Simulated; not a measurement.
# The cost of calculations on Zr2AlSi

The system is a crystal of composition Zr2AlSi. A run at the r²SCAN level (4 atoms, 6×6×6 k mesh) finished in 21 s, on 1 thread of an Arm Neoverse V1. Every run below took under a minute.

Cell: 4 atoms, space group Amm2, edges of 3.849, 5.443 and 5.443 Å, angles of 41.5°, 90° and 90°, 18.88 Å³ per atom. Single points with forces and stress, run with an electronic-structure code. Settings: no spin polarisation.

| Method | Basis | k mesh | Gap (eV) | Pressure (GPa) | Largest force (eV/Å) | Wall time | Hardware | Notes |
| --- | --- | --- | --- | --- | --- | --- | --- | --- |
| LDA | all-electron LAPW | 7×7×7 | none | −6.0 | 0.046 | 34 s | 2 threads, Arm Neoverse V2 | also bands on a path |
| PBEsol | all-electron LAPW | 7×7×7 | none | −3.3 | 0.076 | 33 s | 2 threads, Arm Neoverse V2 | also bands on a path |
| r²SCAN | PAW, 500 eV | 6×6×6 | none | −0.6 | 0.147 | 21 s | 1 thread, Arm Neoverse V1 |  |

No ratio to LDA is drawn for r²SCAN, since the runs differ in hardware and settings.

The r²SCAN run was launched with `dft run input.yaml --threads 1 --pin off --max-ram 2560MiB --backend cpu --events-out ev --progress --plain --runs-dir out`.

Each time is the wall time of a single run on a host shared with other jobs, which makes it rough. The program was a development build of December 2026, and later builds may differ in speed. The results hold for the settings shown, and need not be converged.
